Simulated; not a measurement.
# CH5AlSSi at 3 levels of theory: results, times and hardware

CH5AlSSi (SMILES [CH3][AlH][SiH]=S) has 9 atoms, and is taken here as neutral and with spin multiplicity 1. A geometry optimisation at the B3LYP-D4/6-31G* level (82 basis functions) finished in 15 s, on 2 threads of an Intel Xeon 6975P-C (Granite Rapids). Every run below took under a minute.

Neighbour distances at the start include: Si–S 2.00 Å, Al–Si 2.43 Å, Al–C 1.98 Å, Si–H 1.50 Å. Geometry optimisations, run with an electronic-structure code. Each one ran with 2 threads of an Intel Xeon 6975P-C (Granite Rapids).

| Method | Basis | Energy (hartree) | Dipole (D) | Wall time |
| --- | --- | --- | --- | --- |
| PBE-D4 | def2-mTZVP (100 functions) | −970.74157 | 3.17 | 10 s |
| B3LYP-D4 | 6-31G* (82 functions) | −971.25379 | 3.53 | 15 s |

No ratio is drawn from the two times, since the runs differ in settings.

Another geometry was used too. Neighbour distances include: Si–S 2.01 Å, Al–Si 2.44 Å, Al–C 1.99 Å, Si–H 1.50 Å. Single point, run with an electronic-structure code. Settings: def2-SVP (93 functions); no search from other starts. r²SCAN-D4 took 4.8 s on 2 threads of an Intel Xeon at 2.5 GHz (Skylake/Cascade Lake). Result: energy −970.79706 hartree.

The B3LYP-D4/6-31G* run was launched with `dft run input.yaml --threads 2 --pin off --max-ram 3072MiB --backend cpu --events-out ev --progress --plain --runs-dir out`.

Each time is the wall time of a single run on a host shared with other jobs, which makes it rough. The times of the program are those of a development build of December 2026. Unless noted, its times include a search for a lower state from other starts. The results hold for the settings shown, and need not be converged.
